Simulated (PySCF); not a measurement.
# How long does PBE0 take for C5H12Si2?

C5H12Si2 (SMILES [SiH3]C[SiH]1CC=CC1) has 19 atoms, and is taken here as neutral and with spin multiplicity 1. An NMR calculation at the PBE0/pcSseg-1 level (193 basis functions) needed 27 s in PySCF, on 1 thread of an Arm Neoverse V2.

Neighbour distances: Si–C 1.88 to 1.90 Å, C–C 1.34 to 1.51 Å, Si–H 1.50 Å, C–H 1.10 Å. NMR calculations, computed with PySCF 2.14.0 (with in-house routines). Settings: pcSseg-1 (193 functions); density fitting. Each run used 1 thread of an Arm Neoverse V2.

| Method | Mean C shielding (ppm) | Mean H shielding (ppm) | HOMO–LUMO gap (eV) | Wall time | Notes |
| --- | --- | --- | --- | --- | --- |
| PBE | 117.8 | 28.24 | 5.41 | 34 s |  |
| PBE0 | 122.6 | 28.40 | 7.57 | 27 s | also field gradients |

No ratio is drawn from the two times, since the runs differ in settings.

Times are wall-clock times, each measured once on a shared host, where other jobs can slow it. Results belong to these settings; their convergence is not shown here.
